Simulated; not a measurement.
# How long does HSE06 take for Ga47GeN48?

The system is a supercell of composition Ga47GeN48 with a charge of −1 per cell. A run at the HSE06 level (96 atoms, 1×1×1 shifted k mesh) finished in 52 s, on one NVIDIA GB300 GPU and 8 threads of an Arm Neoverse V2.

Cell: 96 atoms, edges of 9.548, 11.025 and 10.371 Å, angles of 90°, 11.37 Å³ per atom. Single point with forces, populations and analysis of states, run with an electronic-structure code. Settings: plane waves to 420 eV with PAW; a 1×1×1 shifted k mesh; no spin polarisation; symmetry off. HSE06 took 52 s on one NVIDIA GB300 GPU and 8 threads of an Arm Neoverse V2. Result: gap 1.25 eV, largest force 0.185 eV/Å.

At one k point in this cell, the results of HSE06 may be off.

Starting cell: 96 atoms, edges of 9.548, 11.025 and 10.371 Å, angles of 90°, 11.37 Å³ per atom. Its atoms' positions may differ from those above. Relaxation of the atoms, run with an electronic-structure code. Further output: populations. Settings: plane waves to 420 eV with PAW; a 1×1×1 shifted k mesh; no spin polarisation; symmetry off. PBEsol took 8.8 s on one NVIDIA GB300 GPU and 8 threads of an Arm Neoverse V2. Result: gap 1.01 eV.

The HSE06 run was launched with `dft run in.yaml --threads 8 --pin off --max-ram 118750MiB --runs-dir r --events-out ev --progress --plain --backend cuda --devices 0,`.

Each time is the wall time of a single run on a host shared with other jobs, which makes it rough. Other jobs may have used the GPU too. The times of the program are those of a development build of December 2026. Gaps lie between the cell's highest filled and lowest empty level on the k mesh. Results belong to these settings; their convergence is not shown here.
